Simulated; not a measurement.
What PBE and r²SCAN cost for Mg2Cu

The system is a crystal of composition Mg2Cu. A relaxation of cell and atoms at the r²SCAN level (12 atoms, 8×8×8 k mesh) took 2.9 min, on 4 threads of an Arm Neoverse V2. Every run below took under five minutes.

Starting cell: 12 atoms, space group Fddd, edges of 10.134, 9.464 and 5.171 Å, angles of 82°, 67.6° and 30.4°, 17.66 Å³ per atom. Relaxations of cell and atoms, computed with an electronic-structure code. Settings: an 8×8×8 k mesh; no spin polarisation. Hardware for each run: 4 threads of an Arm Neoverse V2.

Method      Basis        Relaxed volume (Å³/atom)  Gap (eV)  Wall time
PBE-D3(BJ)  PAW, 420 eV  17.19                     none      2.1 min
r²SCAN      PAW, 500 eV  17.74                     none      2.9 min

No cost ratio is given, since the runs differ in settings.

The r²SCAN run was launched with:
    dft run input.yaml --threads 4 --pin off --max-ram 8192MiB --backend cpu --events-out ev --progress --plain --runs-dir out

Times are wall-clock times, each measured once on a shared host, where other jobs can slow it. The times of the program are those of a development build of December 2026. Results belong to these settings; their convergence is not shown here.
